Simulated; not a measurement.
# How long does r²SCAN take for LaGa?

The system is a crystal of composition LaGa. A run at the r²SCAN level (2 atoms, 10×10×10 k mesh) finished in 4.4 s, on 2 threads of an Arm Neoverse V2.

Cell: 2 atoms, space group Pm-3m, edges of 3.779 Å, angles of 90°, 26.99 Å³ per atom. Single points with forces, stress and populations, computed with an electronic-structure code. Settings: a 10×10×10 k mesh; no spin polarisation. Each run used 2 threads of an Arm Neoverse V2.
- LDA (plane waves to 420 eV with PAW): 1.9 s; no gap, pressure −4.5 GPa
- PBEsol (plane waves to 420 eV with PAW): 1.7 s; no gap, pressure −2.8 GPa
- r²SCAN (plane waves to 500 eV with PAW; also fields on a grid): 4.4 s; no gap, pressure −0.3 GPa

No ratio to LDA is drawn for r²SCAN, since the runs differ in settings.

The r²SCAN run was launched with `dft run input.yaml --threads 2 --pin off --max-ram 2662MiB --backend cpu --events-out ev --progress --plain --runs-dir out`.

Times are wall-clock times, each measured once on a shared host, where other jobs can slow it. The program was a development build of December 2026, and later builds may differ in speed. Results belong to these settings; their convergence is not shown here.
